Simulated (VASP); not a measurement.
# Li2NiO2 at 3 levels of theory: results, times and hardware

The system is a crystal of composition Li2NiO2. A run at the r²SCAN+U level (5 atoms, 7×7×4 k mesh) took 7.7 min in VASP, with 1 MPI rank on an Intel Xeon Platinum 8375C (Ice Lake). Every run below took under ten minutes.

Cell: 5 atoms, space group P-3m1, edges of 3.090, 3.090 and 4.989 Å, angles of 90°, 90° and 120°, 8.25 Å³ per atom. Single points with forces, stress and populations, computed with VASP 6.6.1. Settings: spin-polarised.
- LDA+U (plane waves to 750 eV with PAW (Li_sv, Ni, O); 8×8×5 mesh; U = 4.5 eV on Ni; also fields on a grid): 2.6 min with 1 MPI rank on an Intel Xeon Platinum 8375C (Ice Lake); gap 2.66 eV, pressure −9.3 GPa, largest force 0.317 eV/Å, net moment 2.00 μB
- PBE+U (plane waves to 750 eV with PAW (Li_sv, Ni, O); 7×7×4 mesh; U = 3 eV on Ni): 77 s with 1 MPI rank on an Intel Xeon Platinum 8488C (Sapphire Rapids); no gap, pressure 3.3 GPa, largest force 0.245 eV/Å, net moment 0.00 μB
- r²SCAN+U (plane waves to 830 eV with PAW (Li_sv, Ni, O); 7×7×4 mesh; U = 1 eV on Ni): 7.7 min with 1 MPI rank on an Intel Xeon Platinum 8375C (Ice Lake); gap 3.12 eV, pressure 0.3 GPa, largest force 0.008 eV/Å, net moment 2.00 μB

No ratio to PBE+U is drawn for r²SCAN+U, since the runs differ in hardware and settings. The time of r²SCAN+U includes a first step with PBE, which took 2.2 min.

Each step of the r²SCAN+U run was launched with `mpirun -np 1 vasp_std > vasp.out`.

Each time is the wall time of a single run on a host shared with other jobs, which makes it rough. Gaps are read on the k mesh, which can miss the band edges. Results belong to these settings; their convergence is not shown here.
